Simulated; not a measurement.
# Timings for SiH4OF2: HF and B3LYP

SiH4OF2 has 8 atoms, and is taken here as neutral and with spin multiplicity 1. A geometry optimisation at the B3LYP-D4/6-31G* level (72 basis functions) took 30 s, on 2 threads of an Arm Neoverse V1. Every run below took under a minute.

Neighbour distances at the start include: Si–F 1.60 Å, Si–O 1.66 Å, Si–H 1.46 Å, O–H 0.97 Å. No bond of normal length joins SiH2OF2 and H2, which come within 2.22 Å. Geometry optimisation, run with an electronic-structure code. Settings: 6-31G* (72 functions). B3LYP-D4 took 30 s on 2 threads of an Arm Neoverse V1. Result: energy −566.95040 hartree, dipole 1.07 D.

Neighbour distances at the start include: Si–F 1.59 Å, Si–O 1.65 Å, Si–H 1.46 Å, O–H 0.94 Å. No bond of normal length joins SiH2OF2 and H2, which come within 2.22 Å. Geometry optimisation, computed with an electronic-structure code. Settings: def2-SVP (80 functions). HF took 51 s on 1 thread of an AMD EPYC 7R43 (Zen 3). Result: energy −564.83305 hartree, dipole 1.26 D.

The B3LYP-D4/6-31G* run was launched with `dft run input.yaml --threads 2 --pin off --max-ram 3072MiB --backend cpu --events-out ev --progress --plain --runs-dir out`.

Times are wall-clock times, each measured once on a shared host, where other jobs can slow it. The program was a development build of December 2026, and later builds may differ in speed. Unless noted, its times include a search for a lower state from other starts. The results hold for the settings shown, and need not be converged.
